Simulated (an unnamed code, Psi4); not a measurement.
# The cost of calculations on Si2NH5Cl

Si2NH5Cl (SMILES [NH][SiH]([SiH3])Cl) has 9 atoms, and is taken here as neutral and with spin multiplicity 2.

Neighbour distances include: Si–Cl 2.06 Å, Si–Si 2.42 Å, Si–N 1.63 Å, Si–H 1.45 to 1.46 Å. Single points, run with the unnamed code. Settings: unrestricted. Hardware for each run: 2 threads of an Intel Xeon 6975P-C (Granite Rapids).

| Method | Basis | Energy (hartree) | Wall time | Notes |
| --- | --- | --- | --- | --- |
| r²SCAN-D4 | def2-SVP (93 functions) | −1096.44972 | 2.0 s | no search from other starts |
| HF | STO-3G (37 functions) | −1082.45083 | 0.32 s |  |

No ratio is drawn from the two times, since the runs differ in settings.

Another geometry was used too. Neighbour distances include: Si–Cl 2.08 Å, Si–Si 2.34 Å, Si–N 1.71 Å, Si–H 1.48 to 1.49 Å. Single point, run with Psi4 1.11. Settings: def2-SVP (93 functions); unrestricted; density fitting; density fitting for correlation; MP2 (16 frozen orbitals). Result: energy −1094.79858 hartree, correlation energy −0.45901 hartree.

The MP2/def2-SVP run was launched with `python clh5nsi2.py`.

Each time is the wall time of a single run on a shared host, where other jobs can slow it. The unnamed code was a development build of December 2026, and later builds may differ in speed. Unless noted, its times include a search for a lower state from other starts. Results belong to these settings; their convergence is not shown here.
